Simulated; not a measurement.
# HfNH4O2Cl: results and run times by method

HfNH4O2Cl has 9 atoms, and is taken here as neutral and with spin multiplicity 1. A geometry optimisation at the B3LYP-D4/def2-mTZVP level (137 basis functions) took 29 s, on 4 threads of an Arm Neoverse V1. Every run below took under a minute.

Neighbour distances at the start include: Hf–Cl 2.52 Å, Hf–O 2.07 Å, Hf–N 2.21 Å, O–H 1.01 Å. Geometry optimisations, computed with an electronic-structure code. Settings: def2-SVP (112 functions); core potential.
- PBE: 28 s on 2 threads of an Arm Neoverse V2; energy −715.38641 hartree, dipole 3.48 D
- HF: 34 s on 1 thread of an Arm Neoverse V1; energy −713.44032 hartree, dipole 3.56 D

No ratio is drawn from the two times, since the runs differ in hardware.

Neighbour distances at the start include: Hf–Cl 2.52 Å, Hf–O 2.07 Å, Hf–N 2.21 Å, O–H 1.01 Å. Geometry optimisation, run with an electronic-structure code. Settings: def2-mTZVP (137 functions); core potential. B3LYP-D4 took 29 s on 4 threads of an Arm Neoverse V1. Result: energy −716.20430 hartree, dipole 2.91 D.

The B3LYP-D4/def2-mTZVP run was launched with `dft run input.yaml --threads 4 --pin off --max-ram 5120MiB --backend cpu --events-out ev --progress --plain --runs-dir out`.

Times are wall-clock times, each measured once on a shared host, where other jobs can slow it. The program was a development build of December 2026, and later builds may differ in speed. Unless noted, its times include a search for a lower state from other starts. Results belong to these settings; their convergence is not shown here.
